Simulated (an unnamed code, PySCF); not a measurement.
# AlSiH3OCl2 at 13 levels of theory: results, times and hardware

AlSiH3OCl2 (SMILES [SiH3][O][Al]([Cl])[Cl]) has 8 atoms, and is taken here as neutral and with spin multiplicity 1. A run at the CCSD(T)/def2-QZVPP level (427 basis functions) needed 21 s in the unnamed code, on one NVIDIA H100 GPU and 2 threads of an AMD EPYC 7R13 (Zen 3).

Neighbour distances: Al–Cl 2.07 Å, Si–O 1.63 Å, Al–O 1.66 Å, Si–H 1.49 Å. Single points, computed with the unnamed code.

| Method | Basis | Energy (hartree) | Correlation energy (hartree) | HOMO–LUMO gap (eV) | Dipole (D) | Wall time | Hardware | Notes |
| --- | --- | --- | --- | --- | --- | --- | --- | --- |
| LDA | def2-TZVPP (241 functions) | −1523.92867 | – | 5.39 | – | 1.7 s | 2 threads, AMD EPYC 7R13 (Zen 3) |  |
| revPBE-D4 | def2-TZVPP (241 functions) | −1529.37183 | – | 5.69 | – | 2.5 s | 2 threads, AMD EPYC 7R13 (Zen 3) |  |
| B97M-V | def2-TZVPP (241 functions) | −1529.28395 | – | 6.24 | – | 10 s | 2 threads, AMD EPYC 7R13 (Zen 3) |  |
| r²SCAN-D4 | def2-TZVPP (241 functions) | −1529.52931 | – | 6.40 | 0.88 | 7.0 s | 2 threads, AMD EPYC 7R13 (Zen 3) | also forces |
| HSE06-D4 | def2-TZVPP (241 functions) | −1529.02541 | – | 7.11 | – | 6.0 s | 2 threads, AMD EPYC 7R13 (Zen 3) |  |
| LC-ωPBE | def2-TZVPP (241 functions) | −1529.20395 | – | 12.90 | – | 5.0 s | 2 threads, AMD EPYC 7R13 (Zen 3) |  |
| PBE0-D4 | def2-TZVPP (241 functions) | −1529.05724 | – | 7.89 | – | 5.0 s | 2 threads, AMD EPYC 7R13 (Zen 3) |  |
| PBE-QIDH | def2-TZVPP (241 functions) | −1528.70974 | – | – | – | 8.0 s | 2 threads, AMD EPYC 7R13 (Zen 3) | 21 frozen orbitals |
| RPA@PBE | def2-TZVPP (241 functions) | −1528.07146 | −1.32833 | – | – | 5.5 s | 2 threads, AMD EPYC 7R13 (Zen 3) | 21 frozen orbitals |
| CCSD(T) | def2-TZVPP (241 functions) | −1527.69215 | −0.88430 | – | – | 2.5 s | 1 × NVIDIA H100 + 2 threads, AMD EPYC 7R13 (Zen 3) | 21 frozen orbitals |
| CCSD(T) | def2-QZVPP (427 functions) | −1527.81182 | −0.95788 | – | – | 21 s | 1 × NVIDIA H100 + 2 threads, AMD EPYC 7R13 (Zen 3) | 21 frozen orbitals |

On like hardware and at like settings, B97M-V/def2-TZVPP took about 4.0 times as long as revPBE-D4/def2-TZVPP, PBE0-D4/def2-TZVPP about 2.0 times and RPA@PBE/def2-TZVPP about 2.2 times. No ratio to revPBE-D4/def2-TZVPP is drawn for the other higher levels, because of different hardware or settings or possibly different loads on the hosts.

Neighbour distances: Al–Cl 2.07 Å, Si–O 1.63 Å, Al–O 1.66 Å, Si–H 1.49 Å. Single point, computed with PySCF 2.14.0. Settings: 6-31G* (92 functions), G₀W₀@B3LYP. Result: HOMO–LUMO gap 11.70 eV.

The GW gap is that between quasiparticle levels.

Another geometry was used too. Neighbour distances: Al–Cl 2.08 Å, Si–O 1.65 Å, Al–O 1.68 Å, Si–H 1.49 Å. Single points, computed with the unnamed code. Settings: def2-TZVP (197 functions); no search from other starts; started from an earlier run. Each run used 4 threads of an Arm Neoverse V2.

| Method | Energy (hartree) | Correlation energy (hartree) | HOMO–LUMO gap (eV) | Wall time | Notes |
| --- | --- | --- | --- | --- | --- |
| PBE-D4 | −1528.92606 | – | 5.48 | 1.6 s |  |
| MP2 | −1527.58748 | −0.78217 | – | 2.0 s | 21 frozen orbitals |

No ratio is drawn from the two times, because of a start from an earlier run.

The CCSD(T)/def2-QZVPP run was launched with `dft run in.yaml --threads 2 --pin off --events-out ev --progress --plain --max-ram 22528MiB --backend cuda --devices 0, --max-vram 18GiB`.

Each time is the wall time of a single run on a shared host, where other jobs can slow it. Other jobs may have used the GPU too. The times of the unnamed code are those of a development build of December 2026. Unless noted, its times include a search for a lower state from other starts. Results belong to these settings; their convergence is not shown here.
